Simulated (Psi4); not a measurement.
How long does B3LYP take for InN2H4?

InN2H4 has 7 atoms, and is taken here with a charge of +1 and with spin multiplicity 1. A run at the B3LYP/def2-SVPD level (104 basis functions) finished in 15 s in Psi4, on 1 thread of an Intel Xeon 6975P-C (Granite Rapids). Every run below took under a minute.

Neighbour distances: In–N 2.18 Å, N–H 1.02 Å. Single points, computed with Psi4 1.11. Settings: def2-SVPD (104 functions); core potential. Each one ran with 1 thread of an Intel Xeon 6975P-C (Granite Rapids).

Method  Energy (hartree)  HOMO–LUMO gap (eV)  Wall time  Notes
M06-L   −301.79862        1.51                39 s       also forces
B3LYP   −301.73021        2.62                15 s
PBE0    −301.52711        3.03                23 s       also forces

No ratio to M06-L is drawn for B3LYP or PBE0, since the runs differ in settings.

The B3LYP run was launched with:
    python h4inn2.py

Times are wall-clock times, each measured once on a shared host, where other jobs can slow it. Results belong to these settings; their convergence is not shown here.
